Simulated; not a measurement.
What PBE and PBE0 cost for B9Si

B9Si has 10 atoms, and is taken here with a charge of −1 and with spin multiplicity 3, which need not be its ground state. A run at the PBE0-D4/def2-TZVP level (316 basis functions) needed 39 s, on 4 threads of an Arm Neoverse V2.

Neighbour distances: B–Si 1.99 to 2.05 Å, B–B 1.58 to 1.87 Å. Single points, run with an electronic-structure code. Settings: def2-TZVP (316 functions); unrestricted; no search from other starts. Each run used 4 threads of an Arm Neoverse V2.

Method     Energy (hartree)  Wall time  Notes
PBE-D4     −512.60058        11 s       started from an earlier run
r²SCAN-D4  −512.91037        46 s       started from an earlier run
PBE0-D4    −512.64462        39 s

No ratio to PBE-D4 is drawn for r²SCAN-D4 or PBE0-D4, because of different settings or a start from an earlier run. The highest filled level lies above zero in at least one run, where the extra charge is then held only by the finite basis.

The PBE0-D4 run was launched with:
    dft run in.yaml --threads 4 --pin off --events-out ev --progress --plain --max-ram 6963MiB

Each time is the wall time of a single run on a host shared with other jobs, which makes it rough. The times of the program are those of a development build of December 2026. Results belong to these settings; their convergence is not shown here.
